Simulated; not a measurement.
# The cost of calculations on C3H10SeSi

C3H10SeSi (SMILES CCC[SiH2][SeH]) has 15 atoms, and is taken here as neutral and with spin multiplicity 3, which need not be its ground state. A run at the PBE0/def2-SVPD level (205 basis functions) needed 18 s, on 4 threads of an Arm Neoverse V1. Every run below took under a minute.

Neighbour distances include: Si–Se 2.31 Å, Si–C 1.89 Å, C–C 1.53 to 1.54 Å, Se–H 1.48 Å. Single point, run with an electronic-structure code. Settings: def2-SVPD (205 functions); unrestricted. PBE0 took 18 s on 4 threads of an Arm Neoverse V1. Result: energy −2810.21987 hartree.

Another geometry was used too. Neighbour distances include: Si–Se 2.30 Å, Si–C 1.91 Å, C–C 1.52 to 1.53 Å, Se–H 1.43 Å. Single point, computed with an electronic-structure code. Settings: def2-SVP (142 functions); unrestricted; no search from other starts. r²SCAN-D4 took 6.6 s on 4 threads of an Arm Neoverse V1. Result: energy −2810.63693 hartree.

The PBE0/def2-SVPD run was launched with `dft run input.yaml --threads 4 --pin off --max-ram 7830MiB --events-out events.jsonl --progress --plain --runs-dir runs`.

Each time is the wall time of a single run on a shared host, where other jobs can slow it. The program was a development build of December 2026, and later builds may differ in speed. Unless noted, its times include a search for a lower state from other starts. Results belong to these settings; their convergence is not shown here.
